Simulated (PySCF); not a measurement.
# Timings for C5H8O2: mPW1PW91 and PBE0

C5H8O2 (SMILES O=C1CCCOC1) has 15 atoms, and is taken here as neutral and with spin multiplicity 1. A run at the PBE0/def2-SVP level (138 basis functions) needed 7.3 s in PySCF, on 1 thread of an Arm Neoverse V1.

Neighbour distances: C–O 1.20 to 1.41 Å, C–C 1.51 to 1.53 Å, C–H 1.09 to 1.11 Å. NMR calculation, computed with PySCF 2.14.0 (with in-house routines). Settings: pcSseg-1 (159 functions); density fitting; continuum solvent, chloroform. mPW1PW91 took 17 s on 1 thread of an Arm Neoverse V1. Result: mean C shielding 98.4 ppm, mean H shielding 28.53 ppm, HOMO–LUMO gap 6.27 eV.

The geometry is the same as above. Single point, computed with PySCF 2.14.0 (with in-house routines). Settings: def2-SVP (138 functions); density fitting; continuum solvent, chloroform. PBE0 took 7.3 s on 1 thread of an Arm Neoverse V1. Result: energy −345.13987 hartree, HOMO–LUMO gap 6.26 eV, dipole 3.49 D.

Times are wall-clock times, each measured once on a shared host, where other jobs can slow it. The results hold for the settings shown, and need not be converged.
